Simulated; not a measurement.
# Timings for C2H5AlFGa: HF and r²SCAN

C2H5AlFGa has 10 atoms, and is taken here as neutral and with spin multiplicity 1. A run at the r²SCAN-D4/def2-SVP level (117 basis functions) finished in 1.8 s, on 2 threads of an Arm Neoverse V2. Every run below took under ten seconds.

Neighbour distances include: Ga–F 1.84 Å, Al–C 2.38 Å, C–C 1.21 Å, Al–H 1.56 to 1.57 Å. No bond of normal length joins C2H5Al and GaF, which come within 2.45 Å. Single points, run with an electronic-structure code. Each one ran with 2 threads of an Arm Neoverse V2.

| Method | Basis | Energy (hartree) | Wall time | Notes |
| --- | --- | --- | --- | --- |
| r²SCAN-D4 | def2-SVP (117 functions) | −2345.68742 | 1.8 s | no search from other starts |
| HF | STO-3G (47 functions) | −2315.42341 | 1.1 s |  |

No ratio is drawn from the two times, since the runs differ in settings.

The r²SCAN-D4/def2-SVP run was launched with `dft run input.yaml --threads 2 --pin off --max-ram 4350MiB --events-out events.jsonl --progress --plain --runs-dir runs`.

Each time is the wall time of a single run on a host shared with other jobs, which makes it rough. The program was a development build of December 2026, and later builds may differ in speed. Unless noted, its times include a search for a lower state from other starts. The results hold for the settings shown, and need not be converged.
